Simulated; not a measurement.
# How long does CCSD(T) take for C2H3BCl2?

C2H3BCl2 (SMILES ClC1(Cl)BC1) has 8 atoms, and is taken here as neutral and with spin multiplicity 1. A run at the CCSD(T)/def2-TZVPP level (219 basis functions) needed 2.2 min, on 2 threads of an Arm Neoverse V1.

Neighbour distances include: C–Cl 1.75 Å, C–C 1.52 Å, B–C 1.53 Å, C–H 1.09 Å. Single points, computed with an electronic-structure code. Hardware for each run: 2 threads of an Arm Neoverse V1.

| Method | Basis | Energy (hartree) | Correlation energy (hartree) | HOMO–LUMO gap (eV) | Dipole (D) | Wall time | Notes |
| --- | --- | --- | --- | --- | --- | --- | --- |
| LDA | def2-TZVPP (219 functions) | −1019.28592 | – | 2.63 | – | 1.8 s |  |
| revPBE-D4 | def2-TZVPP (219 functions) | −1023.08733 | – | 2.84 | – | 3.0 s |  |
| B97M-V | def2-TZVPP (219 functions) | −1023.03728 | – | 3.44 | – | 14 s |  |
| r²SCAN-D4 | def2-TZVPP (219 functions) | −1023.13671 | – | 3.33 | 1.97 | 7.5 s | also forces |
| BHLYP-D4 | def2-TZVPP (219 functions) | −1023.20393 | – | 7.37 | – | 4.7 s |  |
| HSE06-D4 | def2-TZVPP (219 functions) | −1022.81268 | – | 4.27 | – | 4.8 s |  |
| PBE0-D4 | def2-TZVPP (219 functions) | −1022.83492 | – | 5.06 | – | 4.7 s |  |
| B2PLYP | def2-TZVPP (219 functions) | −1022.89985 | – | – | – | 8.0 s | 13 frozen orbitals |
| MP2 | def2-QZVPP (401 functions) | −1022.04482 | −0.86497 | – | – | 26 s | 13 frozen orbitals |
| RPA@PBE | def2-TZVPP (219 functions) | −1022.41230 | −1.31615 | – | – | 8.0 s | 13 frozen orbitals |
| CCSD(T) | def2-TZVPP (219 functions) | −1022.03615 | −0.88626 | – | – | 2.2 min | 13 frozen orbitals |

On like hardware and at like settings, B2PLYP/def2-TZVPP took about 4.5 times as long as LDA/def2-TZVPP, RPA@PBE/def2-TZVPP about 4.5 times and CCSD(T)/def2-TZVPP about 74 times. No ratio to LDA/def2-TZVPP is drawn for r²SCAN-D4/def2-TZVPP or MP2/def2-QZVPP, since the runs differ in settings.

The CCSD(T)/def2-TZVPP run was launched with `dft run in.yaml --threads 2 --pin off --events-out ev --progress --plain --max-ram 4352MiB`.

Times are wall-clock times, each measured once on a shared host, where other jobs can slow it. The program was a development build of December 2026, and later builds may differ in speed. Unless noted, its times include a search for a lower state from other starts. The results hold for the settings shown, and need not be converged.
